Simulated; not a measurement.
# Timings for GeP2H2: r²SCAN, CCSD(T) and more

GeP2H2 (SMILES [P-]1[PH][GeH]1) has 5 atoms, and is taken here with a charge of −1 and with spin multiplicity 2. A run at the CCSD(T)/def2-SVPD level (102 basis functions) needed 16 s, on 2 threads of an Intel Xeon 6975P-C (Granite Rapids). Every run below took under a minute.

Neighbour distances: Ge–P 2.38 to 2.42 Å, P–P 2.22 Å, Ge–H 1.61 Å, P–H 1.44 Å. Single points, computed with an electronic-structure code. Settings: unrestricted. Hardware for each run: 2 threads of an Intel Xeon 6975P-C (Granite Rapids).
- MP2 (def2-TZVPPD, 184 functions; 19 frozen orbitals): 5.7 s; energy −2758.58790 hartree, correlation energy −0.54331 hartree
- CCSD(T) (def2-SVPD, 102 functions; 19 frozen orbitals): 16 s; energy −2758.06872 hartree, correlation energy −0.52100 hartree

No ratio is drawn from the two times, since the runs differ in settings.

Another geometry was used too. Neighbour distances: Ge–P 2.35 to 2.36 Å, P–P 2.12 Å, Ge–H 1.65 Å, P–H 1.39 Å. Single point, computed with an electronic-structure code. Settings: def2-SVPD (102 functions); unrestricted; no search from other starts. r²SCAN-D4 took 1.9 s on 2 threads of an Intel Xeon 6975P-C (Granite Rapids). Result: energy −2760.42386 hartree.

The CCSD(T)/def2-SVPD run was launched with `dft run input.yaml --threads 2 --pin off --max-ram 4350MiB --events-out events.jsonl --progress --plain --runs-dir runs`.

Times are wall-clock times, each measured once on a host shared with other jobs, which makes it rough. The program was a development build of December 2026, and later builds may differ in speed. Unless noted, its times include a search for a lower state from other starts. Results belong to these settings; their convergence is not shown here.
